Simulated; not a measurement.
SiN2H10O2 at 12 levels of theory: results, times and hardware

SiN2H10O2 has 15 atoms, and is taken here as neutral and with spin multiplicity 1. A run at the CCSD(T)/def2-TZVPP level (306 basis functions) needed 4.9 min, on 8 threads of an Intel Xeon at 2.5 GHz.

Neighbour distances include: Si–O 1.99 Å, Si–N 1.72 to 1.86 Å, Si–H 1.49 to 1.53 Å, O–H 0.96 to 1.15 Å. No bond of normal length joins SiN2H9O and HO, which come within 1.24 Å. The geometry comes from a search for a transition state. Single points, run with an electronic-structure code. Hardware for each run: 8 threads of an Intel Xeon at 2.5 GHz.

Method     Basis                       Energy (hartree)  Correlation energy (hartree)  HOMO–LUMO gap (eV)  Wall time  Notes
BLYP-D4    def2-TZVPP (306 functions)  −555.58698        –                             –                   3.7 s
PBE-D4     def2-TZVPP (306 functions)  −555.20534        –                             –                   3.6 s
B97M-V     def2-TZVPP (306 functions)  −555.49852        –                             –                   9.0 s
r²SCAN-D4  def2-TZVPP (306 functions)  −555.48830        –                             –                   6.0 s
HF         STO-3G (39 functions)       −546.51877        –                             –                   0.30 s
B3LYP-D4   def2-TZVPP (306 functions)  −555.69229        –                             –                   4.3 s
PBE0-D4    def2-TZVPP (306 functions)  −555.23915        –                             7.77                5.0 s
ωB97M-V    def2-TZVPP (306 functions)  −555.51531        –                             –                   9.0 s
B2PLYP     def2-TZVPP (306 functions)  −555.33381        –                             –                   9.0 s      9 frozen orbitals
MP2        def2-QZVPP (598 functions)  −554.76283        −1.21353                      –                   40 s       9 frozen orbitals
RPA@PBE    def2-TZVPP (306 functions)  −555.25944        −1.79758                      –                   8.5 s      9 frozen orbitals
CCSD(T)    def2-TZVPP (306 functions)  −554.73315        −1.20572                      –                   4.9 min    9 frozen orbitals

On like hardware and at like settings, B2PLYP/def2-TZVPP took about 2.5 times as long as PBE-D4/def2-TZVPP, RPA@PBE/def2-TZVPP about 2.4 times and CCSD(T)/def2-TZVPP about 80 times. No ratio to PBE-D4/def2-TZVPP is drawn for MP2/def2-QZVPP, since the runs differ in settings.

The CCSD(T)/def2-TZVPP run was launched with:
    dft run in.yaml --threads 8 --pin off --events-out ev --progress --plain --max-ram 19148MiB

Each time is the wall time of a single run on a host shared with other jobs, which makes it rough. The times of the program are those of a development build of December 2026. Unless noted, its times include a search for a lower state from other starts. The results hold for the settings shown, and need not be converged.
